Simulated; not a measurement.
# How long does CCSDT(Q) take for RuF?

RuF has 2 atoms, and is taken here as neutral and with spin multiplicity 2. A run at the CCSDT(Q)/def2-SVP level (45 basis functions) needed 4.7 min, on 1 thread of an AMD EPYC. Every run below took under five minutes.

Neighbour distances: Ru–F 1.90 Å. Single points, run with an electronic-structure code. Settings: core potential.

| Method | Basis | Energy (hartree) | Correlation energy (hartree) | Wall time | Hardware | Notes |
| --- | --- | --- | --- | --- | --- | --- |
| PBE | def2-SVP (45 functions) | −194.47939 | – | 44 s | 1 thread, AMD EPYC | unrestricted |
| B97M-V | def2-SVP (45 functions) | −194.50257 | – | 3.3 min | 1 thread, AMD EPYC | unrestricted |
| r²SCAN | def2-SVP (45 functions) | −194.54375 | – | 1.9 min | 1 thread, AMD EPYC | unrestricted |
| HF | def2-SVP (45 functions) | −193.41592 | – | 15 s | 1 thread, AMD EPYC | unrestricted |
| B3LYP | def2-SVP (45 functions) | −194.58504 | – | 49 s | 1 thread, AMD EPYC | unrestricted |
| PBE0 | def2-SVP (45 functions) | −194.44123 | – | 39 s | 1 thread, AMD EPYC | unrestricted |
| ωB97M-V | def2-SVP (45 functions) | −194.43422 | – | 3.3 min | 1 thread, AMD EPYC | unrestricted |
| B2PLYP | def2-SVP (45 functions) | −194.26725 | – | 61 s | 1 thread, AMD EPYC | 5 frozen orbitals; unrestricted |
| MP2 | def2-SVP (45 functions) | −193.74259 | −0.32666 | 32 s | 1 thread, AMD EPYC | 5 frozen orbitals; unrestricted |
| RPA@PBE | def2-SVP (45 functions) | −193.90364 | −0.54402 | 48 s | 1 thread, AMD EPYC | 5 frozen orbitals; unrestricted |
| CCSD(T) | def2-SVP (45 functions) | −193.74230 | −0.35156 | 96 s | 1 thread, AMD EPYC | 5 frozen orbitals; restricted open-shell |
| CCSD(T) | def2-TZVPP (87 functions) | −194.03601 | −0.48966 | 25 s | 1 × NVIDIA H100 + 2 threads, AMD EPYC 7R13 (Zen 3) | 5 frozen orbitals; restricted open-shell; also forces |
| CCSDT(Q) | def2-SVP (45 functions) | −193.74530 | −0.35454 | 4.7 min | 1 thread, AMD EPYC | 5 frozen orbitals; restricted open-shell |

No ratio to PBE/def2-SVP is drawn for the higher levels, because of different hardware or settings or searches for a lower state. ⟨S²⟩ of the unrestricted determinant reaches 1.78, against 0.75 for a pure spin state. CCSDT(Q)/def2-SVP lies 3.00 millihartree below CCSD(T)/def2-SVP. A busy host probably lengthened the run of CCSD(T)/def2-TZVPP.

The CCSDT(Q)/def2-SVP run was launched with `dft run in.yaml --threads 1 --pin off --events-out ev --progress --plain --max-ram 2393MiB`.

Each time is the wall time of a single run on a host shared with other jobs, which makes it rough. Other jobs may have used the GPU too. The program was a development build of December 2026, and later builds may differ in speed. Unless noted, its times include a search for a lower state from other starts. Results belong to these settings; their convergence is not shown here.
